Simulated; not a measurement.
# Timings for C2H11BClNSi: revPBE0 and PBE-QIDH

C2H11BClNSi has 17 atoms, and is taken here with a charge of +1 and with spin multiplicity 2. A run at the PBE-QIDH/def2-SVPD level (219 basis functions) needed 1.7 min, on 4 threads of an Arm Neoverse V2. Every run below took under five minutes.

Neighbour distances include: B–Cl 1.89 Å, Si–N 1.81 Å, B–N 1.66 Å, B–C 1.60 Å. Single point with forces, run with an electronic-structure code. Settings: def2-TZVP (264 functions); unrestricted. revPBE0-D4 took 18 s on 4 threads of an Arm Neoverse V2. Result: energy −911.79886 hartree.

Another geometry was used too. Neighbour distances include: B–Cl 2.12 Å, Si–N 2.02 Å, B–N 1.86 Å, B–C 1.79 Å. The geometry need not be a minimum. Single point with forces, run with an electronic-structure code. Settings: def2-SVPD (219 functions); unrestricted. PBE-QIDH (14 frozen orbitals) took 1.7 min on 4 threads of an Arm Neoverse V2. Result: energy −910.65577 hartree.

The PBE-QIDH/def2-SVPD run was launched with `dft run in.yaml --threads 4 --pin off --events-out ev --progress --plain --max-ram 11315MiB`.

Each time is the wall time of a single run on a shared host, where other jobs can slow it. The times of the program are those of a development build of December 2026. Unless noted, its times include a search for a lower state from other starts. The results hold for the settings shown, and need not be converged.
